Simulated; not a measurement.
# HgCdTe2: results and run times by method

The system is a periodic cell of composition HgCdTe2. A run at the HSE06 level (64 atoms, 1×1×1 shifted k mesh) finished in 2.2 min, on one NVIDIA H100 GPU and 4 threads of an AMD EPYC 7R13 (Zen 3).

Cell: 64 atoms, space group P1, edges of 13.000 Å, angles of 90°, 34.33 Å³ per atom. Single point with forces, populations, fields on a grid and analysis of states, run with an electronic-structure code. Settings: plane waves to 420 eV with PAW; a 1×1×1 shifted k mesh; no spin polarisation; symmetry off. HSE06 took 2.2 min on one NVIDIA H100 GPU and 4 threads of an AMD EPYC 7R13 (Zen 3). Result: gap 1.88 eV, largest force 0.055 eV/Å.

Starting cell: 64 atoms, space group P1, edges of 12.999 Å, angles of 90°, 34.32 Å³ per atom. Relaxation of the atoms and part of the cell, run with an electronic-structure code. Further output: populations and fields on a grid. Settings: plane waves to 420 eV with PAW; a 1×1×1 shifted k mesh; no spin polarisation; symmetry off. PBEsol took 45 s on one NVIDIA H100 GPU and 4 threads of an AMD EPYC 7R13 (Zen 3). Result: relaxed volume 34.33 Å³/atom, gap 1.12 eV.

The HSE06 run was launched with `dft run in.yaml --threads 4 --pin off --max-ram 61750MiB --runs-dir r --events-out ev --progress --plain --backend cuda --devices 0, --max-vram 37GiB`.

Each time is the wall time of a single run on a host shared with other jobs, which makes it rough. Other jobs may have used the GPU too. The times of the program are those of a development build of December 2026. Gaps are read on the k mesh, which can miss the band edges. Results belong to these settings; their convergence is not shown here.
